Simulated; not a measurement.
# What PBEsol and r²SCAN cost for TiZnO3

The system is a crystal of composition TiZnO3. A run at the r²SCAN level (10 atoms, 6×6×6 k mesh) took 12 s, on 8 threads of an Intel Xeon Platinum 8259CL (Cascade Lake). Every run below took under a minute.

Cell: 10 atoms, space group R3c, edges of 5.430 Å, angles of 55.7°, 10.19 Å³ per atom. Single points with forces, stress and polarisation, run with an electronic-structure code. Settings: no spin polarisation.
- PBEsol (plane waves to 420 eV with PAW (an earlier set); 9×9×9 mesh): 14 s on 8 threads of an Intel Xeon Platinum 8488C (Sapphire Rapids); gap 2.89 eV, pressure 0.0 GPa, largest force 0.000 eV/Å
- r²SCAN (plane waves to 500 eV with PAW (an earlier set); 6×6×6 mesh): 12 s on 8 threads of an Intel Xeon Platinum 8259CL (Cascade Lake); gap 3.30 eV, pressure 1.4 GPa, largest force 0.029 eV/Å

No cost ratio is given, since the runs differ in hardware and settings.

The r²SCAN run was launched with `dft run input.yaml --threads 8 --pin off --max-ram 22528MiB --backend cpu --events-out ev --progress --plain --runs-dir out`.

Each time is the wall time of a single run on a shared host, where other jobs can slow it. The program was a development build of December 2026, and later builds may differ in speed. Gaps are read on the k mesh, which can miss the band edges. The results hold for the settings shown, and need not be converged.
